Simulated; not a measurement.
# How long does CCSD(T) take for C2H6LiS?

C2H6LiS (SMILES CSC.[Li+]) has 10 atoms, and is taken here with a charge of +1 and with spin multiplicity 1. A run at the CCSD(T)/def2-TZVPPD level (249 basis functions) took 34 s, on 4 threads of an Intel Xeon Platinum 8559C (Emerald Rapids). Every run below took under a minute.

Neighbour distances: C–S 1.80 Å, C–H 1.09 Å. No bond of normal length joins Li and C2H6S, which come within 3.46 Å. Single points, run with an electronic-structure code. Settings: def2-TZVPPD (249 functions). Each run used 4 threads of an Intel Xeon Platinum 8559C (Emerald Rapids).
- PBE-D4: 1.2 s; energy −485.06066 hartree
- r²SCAN-D4: 1.7 s; energy −485.28665 hartree
- B3LYP-D4: 1.6 s; energy −485.40843 hartree
- PBE0-D4: 1.4 s; energy −485.11370 hartree, HOMO–LUMO gap 4.41 eV
- ωB97M-V: 4.1 s; energy −485.28283 hartree
- CCSD(T) (7 frozen orbitals): 34 s; energy −484.70445 hartree, correlation energy −0.64043 hartree

With matching settings and hardware, r²SCAN-D4 took about 1.4 times as long as PBE-D4, ωB97M-V about 3.4 times and CCSD(T) about 28 times.

The CCSD(T) run was launched with `dft run in.yaml --threads 4 --pin off --events-out ev --progress --plain --max-ram 9574MiB`.

Each time is the wall time of a single run on a host shared with other jobs, which makes it rough. The times of the program are those of a development build of December 2026. Unless noted, its times include a search for a lower state from other starts. The results hold for the settings shown, and need not be converged.
